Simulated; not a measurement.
# How long does CCSD(T) take for SiH5SeF?

SiH5SeF (SMILES F[SiH3].[SeH2]) has 8 atoms, and is taken here as neutral and with spin multiplicity 1. A run at the CCSD(T)/def2-TZVPPD level (230 basis functions) needed 97 s, on 4 threads of an Arm Neoverse V1. Every run below took under five minutes.

Neighbour distances: Si–F 1.60 Å, Se–H 1.47 Å, Si–H 1.48 Å. No bond of normal length joins SiH3F and H2Se, which come within 2.65 Å. Single points, computed with an electronic-structure code. Each one ran with 4 threads of an Arm Neoverse V1.

| Method | Basis | Energy (hartree) | Correlation energy (hartree) | HOMO–LUMO gap (eV) | Wall time | Notes |
| --- | --- | --- | --- | --- | --- | --- |
| BLYP-D4 | def2-TZVPPD (230 functions) | −2794.02159 | – | – | 2.2 s |  |
| PBE-D4 | def2-TZVPPD (230 functions) | −2793.37807 | – | – | 1.8 s |  |
| B97M-V | def2-TZVPPD (230 functions) | −2793.44626 | – | – | 6.5 s |  |
| r²SCAN-D4 | def2-TZVPPD (230 functions) | −2793.91273 | – | – | 3.1 s |  |
| HF | STO-3G (37 functions) | −2760.07782 | – | – | 0.15 s |  |
| B3LYP-D4 | def2-TZVPPD (230 functions) | −2794.06985 | – | – | 2.6 s |  |
| HSE06-D4 | def2-TZVPPD (230 functions) | −2793.48022 | – | – | 2.6 s |  |
| PBE0-D4 | def2-TZVPPD (230 functions) | −2793.48884 | – | 6.77 | 2.6 s |  |
| B2PLYP | def2-TZVPPD (230 functions) | −2793.44130 | – | – | 4.7 s | 15 frozen orbitals |
| MP2 | def2-QZVPPD (405 functions) | −2792.31093 | −1.01282 | – | 15 s | 15 frozen orbitals |
| CCSD(T) | def2-TZVPPD (230 functions) | −2791.97069 | −0.73378 | – | 97 s | 15 frozen orbitals |

With matching settings and hardware, PBE0-D4/def2-TZVPPD took about 1.4 times as long as PBE-D4/def2-TZVPPD, B2PLYP/def2-TZVPPD about 2.6 times and CCSD(T)/def2-TZVPPD about 54 times. No ratio to PBE-D4/def2-TZVPPD is drawn for MP2/def2-QZVPPD, since the runs differ in settings.

The CCSD(T)/def2-TZVPPD run was launched with `dft run in.yaml --threads 4 --pin off --events-out ev --progress --plain --max-ram 9574MiB`.

Each time is the wall time of a single run on a shared host, where other jobs can slow it. The program was a development build of December 2026, and later builds may differ in speed. Unless noted, its times include a search for a lower state from other starts. The results hold for the settings shown, and need not be converged.
